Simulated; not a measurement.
# Timings for C3H9AlO: PBE, CCSD(T) and more

C3H9AlO (SMILES C[CH]([AlH2])CO) has 14 atoms, and is taken here as neutral and with spin multiplicity 1. A run at the CCSD(T)/def2-TZVPP level (292 basis functions) needed 3.5 min, on 4 threads of an Arm Neoverse V2. Every run below took under five minutes.

Neighbour distances include: Al–C 1.97 Å, C–O 1.42 Å, C–C 1.51 to 1.53 Å, Al–H 1.59 Å. Single points, run with an electronic-structure code. Hardware for each run: 4 threads of an Arm Neoverse V2.

| Method | Basis | Energy (hartree) | Correlation energy (hartree) | HOMO–LUMO gap (eV) | Dipole (D) | Wall time | Notes |
| --- | --- | --- | --- | --- | --- | --- | --- |
| PBE-D4 | def2-TZVPP (292 functions) | −437.05900 | – | 3.89 | 1.16 | 2.7 s | also forces |
| r²SCAN-D4 | def2-TZVPP (292 functions) | −437.30170 | – | 4.54 | 1.17 | 4.8 s | also forces |
| B3LYP-D4 | def2-TZVPP (292 functions) | −437.49146 | – | 5.61 | 1.20 | 4.9 s | also forces |
| PBE0-D4 | def2-TZVPP (292 functions) | −437.10525 | – | 6.03 | – | 2.9 s |  |
| ωB97X-V | def2-TZVPP (292 functions) | −437.34583 | – | 10.25 | – | 8.0 s |  |
| B2PLYP | def2-TZVPP (292 functions) | −437.15871 | – | – | – | 6.0 s | 9 frozen orbitals |
| MP2 | def2-QZVPP (568 functions) | −436.60503 | −0.91009 | – | – | 27 s | 9 frozen orbitals |
| CCSD(T) | def2-TZVPP (292 functions) | −436.61368 | −0.93520 | – | – | 3.5 min | 9 frozen orbitals |

On like hardware and at like settings, r²SCAN-D4/def2-TZVPP took about 1.8 times as long as PBE-D4/def2-TZVPP, and B3LYP-D4/def2-TZVPP about 1.8 times. No ratio to PBE-D4/def2-TZVPP is drawn for the other higher levels, since the runs differ in settings.

The CCSD(T)/def2-TZVPP run was launched with `dft run in.yaml --threads 4 --pin off --events-out ev --progress --plain --max-ram 10444MiB`.

Each time is the wall time of a single run on a host shared with other jobs, which makes it rough. The times of the program are those of a development build of December 2026. Unless noted, its times include a search for a lower state from other starts. Results belong to these settings; their convergence is not shown here.
